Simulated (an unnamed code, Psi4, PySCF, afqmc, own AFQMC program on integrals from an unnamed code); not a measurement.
# Timings for CH3: PBE and more

CH3 (SMILES [CH3-]) has 4 atoms, and is taken here with a charge of −1 and with spin multiplicity 3, which need not be its ground state. A run at the AFQMC/CISD/aug-cc-pVTZ level (115 basis functions) finished in afqmc, on one NVIDIA H100 GPU and 2 threads of an AMD EPYC 7R13 (Zen 3), building on an earlier run.

Neighbour distances: C–H 1.11 Å. Single points, run with the unnamed code. Settings: unrestricted.

| Method | Basis | Energy (hartree) | Correlation energy (hartree) | Wall time | Hardware | Notes |
| --- | --- | --- | --- | --- | --- | --- |
| PBE | cc-pVTZ (72 functions) | −39.66057 | – | 2.6 s | 1 thread, Arm Neoverse V1 |  |
| SVWN5 | cc-pVTZ (72 functions) | −39.31954 | – | 1.5 s | 1 thread, Arm Neoverse V1 |  |
| r²SCAN | cc-pVTZ (72 functions) | −39.69670 | – | 4.2 s | 1 thread, Arm Neoverse V1 |  |
| HF | cc-pVTZ (72 functions) | −39.41621 | – | 0.99 s | 1 thread, Arm Neoverse V1 |  |
| B3LYP | cc-pVTZ (72 functions) | −39.72844 | – | 2.4 s | 1 thread, Arm Neoverse V1 |  |
| HSE06 | cc-pVTZ (72 functions) | −39.66329 | – | 3.0 s | 1 thread, Arm Neoverse V1 |  |
| PBE0 | cc-pVTZ (72 functions) | −39.66608 | – | 2.5 s | 1 thread, Arm Neoverse V1 |  |
| PBE-QIDH | cc-pVTZ (72 functions) | −39.65345 | – | 3.3 s | 1 thread, Arm Neoverse V1 | 1 frozen orbital |
| MP2 | cc-pVTZ (72 functions) | −39.59135 | −0.17514 | 0.89 s | 1 thread, Arm Neoverse V1 | 1 frozen orbital |
| RPA@PBE | cc-pVTZ (72 functions) | −39.73846 | −0.33074 | 3.9 s | 1 thread, Arm Neoverse V1 | 1 frozen orbital |
| CCSD(T) | cc-pVTZ (72 functions) | −39.61846 | −0.20225 | 9.0 s | 1 thread, Arm Neoverse V1 | 1 frozen orbital |
| CCSDT | 6-31G (15 functions) | −39.38742 | −0.10627 | 0.50 s | 1 thread, Arm Neoverse V2 | 1 frozen orbital |
| CCSDT(Q) | 6-31G (15 functions) | −39.38753 | −0.10638 | 0.62 s | 1 thread, Arm Neoverse V2 | 1 frozen orbital |
| CCSDTQ | 6-31G (15 functions) | −39.38753 | −0.10638 | 9.6 s | 1 thread, Arm Neoverse V2 | 1 frozen orbital |
| full CI | 6-31G (15 functions) | −39.38754 | – | 3.6 s | 1 thread, Arm Neoverse V2 | 1 frozen orbital |

No ratio to PBE/cc-pVTZ is drawn for the higher levels, because of different hardware or settings or searches for a lower state. The highest filled level lies above zero in at least one run, where the extra charge is then held only by the finite basis. MP2/cc-pVTZ gives 87 % of the correlation energy of CCSD(T)/cc-pVTZ.

Another geometry was used too. Neighbour distances: C–H 1.08 Å. Single point, computed with afqmc (an in-house AFQMC program). Settings: aug-cc-pVTZ (115 functions); unrestricted; 8 correlated electrons; integrals made beforehand. AFQMC/CISD (phaseless, with the CISD trial state; statistical error 0.14 millihartree) on one NVIDIA H100 GPU and 2 threads of an AMD EPYC 7R13 (Zen 3). Result: energy −39.73930 hartree.

Neighbour distances: C–H 1.11 Å. Single points, computed with Psi4 1.11. Settings: cc-pVTZ (72 functions); unrestricted. Each one ran with 1 thread of an Intel Xeon at 2.5 GHz (Skylake/Cascade Lake).

| Method | Energy (hartree) | Correlation energy (hartree) | Notes |
| --- | --- | --- | --- |
| SVWN5 | −39.31954 | – | also forces |
| r²SCAN | −39.69670 | – | also forces |
| HF | −39.41621 | – | also forces |
| HSE06 | −39.67092 | – | also forces |
| B2PLYP | −39.67211 | – | 1 frozen orbital; density fitting for correlation |
| MP2 | −39.59135 | −0.17514 | 1 frozen orbital |
| MP3 | −39.60977 | −0.19356 | 1 frozen orbital |
| CCSD(T) | −39.61846 | −0.20225 | 1 frozen orbital |

The highest filled level lies above zero in at least one run, where the extra charge is then held only by the finite basis. MP2 gives 87 % of the correlation energy of CCSD(T).

The geometry is the same as just above. Single points, run with PySCF 2.14.0. Settings: 6-31G (15 functions); unrestricted. Hardware for each run: 1 thread of an Arm Neoverse V1.

| Method | Energy (hartree) | Correlation energy (hartree) | Notes |
| --- | --- | --- | --- |
| PBE | −39.54292 | – |  |
| r²SCAN | −39.57828 | – |  |
| B3LYP | −39.60805 | – |  |
| B2PLYP | −39.51867 | – | 1 frozen orbital |
| MP2 | −39.36663 | −0.08548 | 1 frozen orbital |
| CISD | −39.38162 | −0.10047 | 1 frozen orbital |
| CCSD(T) | −39.38700 | −0.10585 | 1 frozen orbital |
| CCSDT | −39.38742 | −0.10627 | 1 frozen orbital |

No ratio to PBE is drawn for the higher levels, because of a very short run. The highest filled level lies above zero in at least one run, where the extra charge is then held only by the finite basis. CCSDT lies 0.42 millihartree below CCSD(T).

The AFQMC/CISD/aug-cc-pVTZ run was launched with `afqmc ham --method phaseless --trial cisd --walkers 200 --populations 10 --least-time 60 --time-step 0.005 --steps-per-block 50 --equilibration-blocks 28 --max-blocks 4000 --target-error 0.00017 --factor-cut 1e-05 --start spin_pure --seed 2394 --release-times 0.24,0.51,0.99,1.62,2.4 --release-step 0.03 --release-every 3 --taylor-order 6`.

Each time is the wall time of a single run on a host shared with other jobs, which makes it rough. The unnamed code was a development build of December 2026, and later builds may differ in speed. Unless noted, its times include a search for a lower state from other starts. Results belong to these settings; their convergence is not shown here.
